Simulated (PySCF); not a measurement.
# C7H8OSe at 2 levels of theory: results, times and hardware

C7H8OSe (SMILES COc1ccccc1[SeH]) has 17 atoms, and is taken here as neutral and with spin multiplicity 1. A run at the B3LYP/def2-SVP level (184 basis functions) needed 11 s in PySCF, on 1 thread of an Intel Xeon Platinum 8581C (Emerald Rapids). Every run below took under a minute.

Neighbour distances include: C–Se 1.91 Å, C–O 1.37 to 1.41 Å, C–C 1.38 to 1.40 Å, Se–H 1.43 Å. Single point, computed with PySCF 2.14.0 (with in-house routines). Settings: def2-SVP (184 functions); density fitting; continuum solvent, methanol. B3LYP took 11 s on 1 thread of an Intel Xeon Platinum 8581C (Emerald Rapids). Result: energy −2747.81471 hartree, HOMO–LUMO gap 5.42 eV, dipole 3.27 D.

The geometry is the same as above. NMR calculation, run with PySCF 2.14.0 (with in-house routines). Settings: pcSseg-1 (217 functions); density fitting; continuum solvent, methanol. KT2 took 24 s on 1 thread of an Intel Xeon Platinum 8581C (Emerald Rapids). Result: mean C shielding 72.3 ppm, mean H shielding 25.80 ppm, HOMO–LUMO gap 3.96 eV.

Each time is the wall time of a single run on a shared host, where other jobs can slow it. The results hold for the settings shown, and need not be converged.
